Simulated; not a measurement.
# What PBE and CCSD(T) cost for C3H7BS

C3H7BS (SMILES BCC(C)=S) has 12 atoms, and is taken here as neutral and with spin multiplicity 1. A run at the CCSD(T)/def2-TZVPP level (264 basis functions) took 3.1 min, on 4 threads of an Arm Neoverse V1.

Neighbour distances include: C–S 1.62 Å, C–C 1.49 Å, B–C 1.56 Å, C–H 1.09 to 1.11 Å. Single points, computed with an electronic-structure code. Hardware for each run: 4 threads of an Arm Neoverse V1.

| Method | Basis | Energy (hartree) | Correlation energy (hartree) | HOMO–LUMO gap (eV) | Dipole (D) | Wall time | Notes |
| --- | --- | --- | --- | --- | --- | --- | --- |
| PBE-D4 | def2-TZVPP (264 functions) | −541.22305 | – | 2.27 | 2.79 | 3.1 s | also forces |
| r²SCAN-D4 | def2-TZVPP (264 functions) | −541.47854 | – | 2.66 | 2.98 | 6.0 s | also forces |
| B3LYP-D4 | def2-TZVPP (264 functions) | −541.64268 | – | 4.00 | 2.86 | 6.0 s | also forces |
| PBE0-D4 | def2-TZVPP (264 functions) | −541.27992 | – | 4.44 | – | 3.5 s |  |
| ωB97X-V | def2-TZVPP (264 functions) | −541.49696 | – | 9.00 | – | 9.5 s |  |
| B2PLYP | def2-TZVPP (264 functions) | −541.33069 | – | – | – | 8.0 s | 9 frozen orbitals |
| MP2 | def2-QZVPP (508 functions) | −540.76997 | −0.82954 | – | – | 35 s | 9 frozen orbitals |
| CCSD(T) | def2-TZVPP (264 functions) | −540.79022 | −0.86776 | – | – | 3.1 min | 9 frozen orbitals |

On like hardware and at like settings, r²SCAN-D4/def2-TZVPP took about 1.9 times as long as PBE-D4/def2-TZVPP, and B3LYP-D4/def2-TZVPP about 1.9 times. No ratio to PBE-D4/def2-TZVPP is drawn for the other higher levels, since the runs differ in settings.

The CCSD(T)/def2-TZVPP run was launched with `dft run in.yaml --threads 4 --pin off --events-out ev --progress --plain --max-ram 10444MiB`.

Each time is the wall time of a single run on a shared host, where other jobs can slow it. The program was a development build of December 2026, and later builds may differ in speed. Unless noted, its times include a search for a lower state from other starts. The results hold for the settings shown, and need not be converged.
